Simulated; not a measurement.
# Timings for BSiNH6O: wPBEh and revPBE0

BSiNH6O (SMILES BO[SiH2]N) has 10 atoms, and is taken here as neutral and with spin multiplicity 3, which need not be its ground state. A run at the revPBE0-D3(BJ)/6-31G* level (72 basis functions) finished in 4.6 s, on 2 threads of an Arm Neoverse V2. Every run below took under a minute.

Neighbour distances include: Si–O 1.67 Å, Si–N 1.70 Å, B–O 1.34 Å, Si–H 1.48 Å. Single points with forces, computed with an electronic-structure code. Hardware for each run: 2 threads of an Arm Neoverse V2.

| Method | Basis | Energy (hartree) | Dipole (D) | Wall time | Notes |
| --- | --- | --- | --- | --- | --- |
| wPBEh | def2-TZVPD (211 functions) | −447.63484 | 2.54 | 11 s | unrestricted |
| revPBE0-D3(BJ) | 6-31G* (72 functions) | −447.67270 | 2.42 | 4.6 s | restricted open-shell |

No cost ratio is given, since the runs differ in settings.

The revPBE0-D3(BJ)/6-31G* run was launched with `dft run in.yaml --threads 2 --pin off --events-out ev --progress --plain --max-ram 4352MiB`.

Times are wall-clock times, each measured once on a shared host, where other jobs can slow it. The program was a development build of December 2026, and later builds may differ in speed. Unless noted, its times include a search for a lower state from other starts. Results belong to these settings; their convergence is not shown here.
